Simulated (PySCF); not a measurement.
# Timings for C5H8BrGa: BP86 and PBE0

C5H8BrGa has 15 atoms, and is taken here as neutral and with spin multiplicity 1. An NMR calculation at the PBE0/pcSseg-1 level (207 basis functions) finished in 91 s in PySCF, on 1 thread of an Arm Neoverse N1.

Neighbour distances include: Ga–Br 2.63 Å, C–Br 1.95 Å, Ga–C 2.06 Å, C–C 1.32 to 1.55 Å. NMR calculation with field gradients and fields on a grid, computed with PySCF 2.14.0 (with in-house routines). Settings: pcSseg-1 (207 functions); density fitting. PBE0 took 91 s on 1 thread of an Arm Neoverse N1. Result: mean C shielding 110.9 ppm, mean H shielding 27.81 ppm, HOMO–LUMO gap 6.06 eV.

Another geometry was used too. Neighbour distances include: Ga–Br 2.71 Å, C–Br 1.94 Å, Ga–C 2.06 Å, C–C 1.32 to 1.56 Å. NMR calculation, computed with PySCF 2.14.0 (with in-house routines). Settings: cc-pVDZ (164 functions); density fitting. BP86 took 2.2 min on 1 thread of an AMD EPYC. Result: mean C shielding 121.4 ppm, mean H shielding 27.65 ppm, HOMO–LUMO gap 4.05 eV.

Each time is the wall time of a single run on a host shared with other jobs, which makes it rough. The results hold for the settings shown, and need not be converged.
